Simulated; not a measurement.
# The cost of calculations on C5H6NOP

C5H6NOP (SMILES COc1cnccp1) has 14 atoms, and is taken here as neutral and with spin multiplicity 1. A run at the r²SCAN-D4/def2-SVP level (146 basis functions) took 2.2 s, on 4 threads of an Arm Neoverse V1.

Neighbour distances include: C–P 1.73 to 1.76 Å, C–O 1.36 to 1.41 Å, C–N 1.32 Å, C–C 1.38 to 1.39 Å. Single points, computed with an electronic-structure code. Each run used 4 threads of an Arm Neoverse V1.

| Method | Basis | Energy (hartree) | Wall time | Notes |
| --- | --- | --- | --- | --- |
| r²SCAN-D4 | def2-SVP (146 functions) | −664.88178 | 2.2 s | no search from other starts |
| HF | STO-3G (50 functions) | −654.96802 | 0.22 s |  |

No ratio is drawn from the two times, since the runs differ in settings.

The r²SCAN-D4/def2-SVP run was launched with `dft run input.yaml --threads 4 --pin off --max-ram 7830MiB --events-out events.jsonl --progress --plain --runs-dir runs`.

Times are wall-clock times, each measured once on a shared host, where other jobs can slow it. The program was a development build of December 2026, and later builds may differ in speed. Unless noted, its times include a search for a lower state from other starts. The results hold for the settings shown, and need not be converged.
